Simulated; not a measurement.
# Timings for SnGeHBrF2: HF and r²SCAN

SnGeHBrF2 has 6 atoms, and is taken here as neutral and with spin multiplicity 1. A run at the r²SCAN-D4/def2-SVP level (123 basis functions) finished in 1.3 s, on 2 threads of an Intel Xeon 6975P-C (Granite Rapids). Every run below took under ten seconds.

Neighbour distances: Sn–Br 2.58 Å, Ge–Br 2.99 Å, Ge–F 1.81 to 1.94 Å, Sn–H 1.86 Å. Single points, computed with an electronic-structure code. Each one ran with 2 threads of an Intel Xeon 6975P-C (Granite Rapids).
- r²SCAN-D4 (def2-SVP, 123 functions; no search from other starts; core potential): 1.3 s; energy −5065.12382 hartree, HOMO–LUMO gap 2.88 eV
- HF (STO-3G, 74 functions): 0.68 s; energy −10756.38622 hartree

No ratio is drawn from the two times, since the runs differ in settings.

The r²SCAN-D4/def2-SVP run was launched with `dft run input.yaml --threads 2 --pin off --max-ram 4350MiB --events-out events.jsonl --progress --plain --runs-dir runs`.

Times are wall-clock times, each measured once on a host shared with other jobs, which makes it rough. The times of the program are those of a development build of December 2026. Unless noted, its times include a search for a lower state from other starts. Results belong to these settings; their convergence is not shown here.
